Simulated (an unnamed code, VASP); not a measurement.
Na2AgBr3 at 2 levels of theory: results, times and hardware

The system is a crystal of composition Na2AgBr3. A relaxation of cell and atoms at the r²SCAN+rVV10 level (6 atoms, 6×6×4 k mesh) took 70 min in VASP, with 1 MPI rank on an Intel Xeon.

Starting cell: 6 atoms, space group P-6m2, edges of 5.068, 5.068 and 7.336 Å, angles of 90°, 90° and 120°, 27.19 Å³ per atom. Relaxation of cell and atoms, computed with VASP 6.6.1. Settings: plane waves to 550 eV with PAW (Ag, Br, Na_pv); a 6×6×4 k mesh; no spin polarisation. r²SCAN+rVV10 took 70 min with 1 MPI rank on an Intel Xeon. Result: relaxed volume 27.53 Å³/atom, no gap.

The time of r²SCAN+rVV10 includes a first relaxation with PBE, which took 13 min.

Starting cell: 6 atoms, space group P1, edges of 5.021, 5.045 and 7.338 Å, angles of 90.9°, 90.1° and 119.1°, 27.06 Å³ per atom. Relaxation of cell and atoms, run with the unnamed code. Further output: fields on a grid. Settings: plane waves to 420 eV with PAW; a 6×6×2 k mesh; no spin polarisation; PBEsol. Result: relaxed volume 24.67 Å³/atom, gap 1.51 eV.

Each step of the r²SCAN+rVV10 run was launched with:
    mpirun -np 1 vasp_std > vasp.out

Each time is the wall time of a single run on a shared host, where other jobs can slow it. Gaps are read on the k mesh, which can miss the band edges. The results hold for the settings shown, and need not be converged.
